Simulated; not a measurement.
# C7H3BeF5 at 3 levels of theory: results, times and hardware

C7H3BeF5 has 16 atoms, and is taken here with a charge of −1 and with spin multiplicity 2. A run at the PBE0-D4/def2-TZVP level (409 basis functions) took 1.8 min, on 6 threads of an AMD EPYC. Every run below took under five minutes.

Neighbour distances: C–F 1.32 to 1.34 Å, C–C 1.40 Å, Be–C 1.67 to 1.69 Å, C–H 1.11 Å. Single points, computed with an electronic-structure code. Settings: def2-TZVP (409 functions); unrestricted; no search from other starts. Each run used 6 threads of an AMD EPYC.

| Method | Energy (hartree) | Wall time | Notes |
| --- | --- | --- | --- |
| LDA | −777.02887 | 18 s | started from an earlier run |
| PBE-D4 | −781.99490 | 32 s | started from an earlier run |
| PBE0-D4 | −782.00473 | 1.8 min |  |

No ratio to PBE-D4 is drawn for PBE0-D4, since the runs differ in settings. The highest filled level lies above zero in at least one run, where the extra charge is then held only by the finite basis.

The PBE0-D4 run was launched with `dft run in.yaml --threads 6 --pin off --events-out ev --progress --plain --max-ram 7833MiB`.

Times are wall-clock times, each measured once on a host shared with other jobs, which makes it rough. The times of the program are those of a development build of December 2026. Results belong to these settings; their convergence is not shown here.
